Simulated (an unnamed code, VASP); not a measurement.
# Zr: results and run times by method

The system is a crystal of composition Zr. A run at the HSE06 level (6 atoms, 4×4×4 k mesh) finished in 20 s in the unnamed code, on 8 threads of an AMD EPYC 7R43 (Zen 3).

Cell: 6 atoms, space group P6/mmm, edges of 5.866 Å, angles of 129.8°, 85.5° and 115.9°, 22.21 Å³ per atom. Single points with forces and stress, run with the unnamed code. Settings: no spin polarisation.

| Method | Basis | k mesh | Gap (eV) | Pressure (GPa) | Largest force (eV/Å) | Wall time | Hardware |
| --- | --- | --- | --- | --- | --- | --- | --- |
| PBEsol | PAW (an earlier set), 420 eV | 4×4×4 | none | 0.1 | 0.053 | 3.6 s | 3 threads, Intel Xeon at 2.3 GHz |
| r²SCAN | PAW (an earlier set), 500 eV | 10×10×10 | none | 4.3 | 0.004 | 12 s | 4 threads, Intel Xeon 6975P-C (Granite Rapids) |
| HSE06 | PAW (an earlier set), 420 eV | 4×4×4 | none | 4.1 | 0.090 | 20 s | 8 threads, AMD EPYC 7R43 (Zen 3) |

No ratio to PBEsol is drawn for r²SCAN or HSE06, since the runs differ in hardware or settings.

Starting cell: 3 atoms, space group P6/mmm, edges of 5.033, 5.033 and 3.132 Å, angles of 90°, 90° and 120°, 22.90 Å³ per atom. Relaxations of cell and atoms, computed with VASP 6.6.1. Settings: plane waves to 600 eV with PAW (Zr_sv); a 9×9×12 k mesh; no spin polarisation. Hardware for each run: 1 MPI rank on an Intel Xeon Platinum 8488C (Sapphire Rapids).

| Method | Relaxed volume (Å³/atom) | Gap (eV) |
| --- | --- | --- |
| PBE | 23.11 | none |
| r²SCAN | 23.14 | none |

The HSE06 run was launched with `dft run input.yaml --threads 8 --pin off --max-ram 22528MiB --backend cpu --events-out ev --progress --plain --runs-dir out`.

Each time is the wall time of a single run on a host shared with other jobs, which makes it rough. The unnamed code was a development build of December 2026, and later builds may differ in speed. Results belong to these settings; their convergence is not shown here.
